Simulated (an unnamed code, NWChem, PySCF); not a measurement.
# How long does MP2 take for C3H4F?

C3H4F (SMILES C=[C]CF) has 8 atoms, and is taken here as neutral and with spin multiplicity 2. A run at the MP2/ma-def2-TZVP level (164 basis functions) took 6.6 s in PySCF, on 1 thread of an Intel Xeon Platinum 8488C (Sapphire Rapids).

Neighbour distances: C–F 1.40 Å, C–C 1.29 to 1.45 Å, C–H 1.08 to 1.10 Å. Single points with forces, run with NWChem 7.3.0. Settings: unrestricted.
- HF (6-31G*, 64 functions): energy −215.27175 hartree
- B3LYP (6-31G*, 68 functions; Cartesian functions): energy −216.44751 hartree, dipole 1.17 D
- PBE0 (def2-SVP): energy −216.05001 hartree

No ratio to HF/6-31G* is drawn for B3LYP/6-31G* or PBE0/def2-SVP, since the runs differ in hardware or settings. ⟨S²⟩ of the unrestricted determinant reaches 0.92, against 0.75 for a pure spin state.

The geometry is the same as above. Single points, computed with PySCF 2.14.0. Settings: unrestricted. Hardware for each run: 1 thread of an Intel Xeon Platinum 8488C (Sapphire Rapids).
- XLYP-D4 (6-31G*, 64 functions; density fitting with cc-pvqz-jkfit): 8.7 s; energy −216.54604 hartree, dipole 1.03 D
- MP2 (ma-def2-TZVP, 164 functions; 4 frozen orbitals; density fitting): 6.6 s; energy −216.05282 hartree, correlation energy −0.68590 hartree

No ratio is drawn from the two times, since the runs differ in settings.

Neighbour distances: C–F 1.40 Å, C–C 1.29 to 1.45 Å, C–H 1.08 to 1.10 Å. Single point, run with the unnamed code. Settings: def2-SVP (76 functions); unrestricted; no search from other starts. r²SCAN-D4 result: energy −216.17348 hartree.

The MP2/ma-def2-TZVP run was launched with `OMP_NUM_THREADS=1 python run.py`.

Times are wall-clock times, each measured once on a host shared with other jobs, which makes it rough. Results belong to these settings; their convergence is not shown here.
